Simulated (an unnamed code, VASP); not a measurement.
# Sn16S15 at 2 levels of theory: results, times and hardware

The system is a supercell of composition Sn16S15. A run at the r²SCANh level (31 atoms, 1×1×1 k mesh) finished in 4.2 min in VASP, on one NVIDIA H100 GPU and 1 MPI rank on an AMD EPYC 7R13 (Zen 3).

Cell: 31 atoms, edges of 11.457, 8.049 and 8.905 Å, angles of 90°, 26.49 Å³ per atom. Single point with forces, stress and fields on a grid, computed with VASP 6.6.1. Settings: plane waves to 440 eV with PAW (S, Sn_d); a 1×1×1 k mesh; no spin polarisation. r²SCANh (PRECFOCK = Fast) took 4.2 min on one NVIDIA H100 GPU and 1 MPI rank on an AMD EPYC 7R13 (Zen 3). Result: gap 1.06 eV, pressure 0.0 GPa, largest force 0.352 eV/Å.

The time of r²SCANh includes a first step with PBE, which took 40 s. A busy host probably lengthened the run of r²SCANh.

Starting cell: 31 atoms, edges of 11.457, 8.049 and 8.905 Å, angles of 90°, 26.49 Å³ per atom. Its atoms' positions may differ from those above. Relaxation of the atoms, computed with the unnamed code. Settings: plane waves to 420 eV with PAW (an earlier set); a 1×1×1 shifted k mesh; no spin polarisation. PBE result: gap 1.25 eV.

Each step of the r²SCANh run was launched with `mpirun -np 1 vasp_gam > vasp.out`.

Each time is the wall time of a single run on a shared host, where other jobs can slow it. Other jobs may have used the GPU too. Gaps lie between the cell's highest filled and lowest empty level on the k mesh. The 1×1×1 mesh is coarse, and a denser one would cost more. Results belong to these settings; their convergence is not shown here.
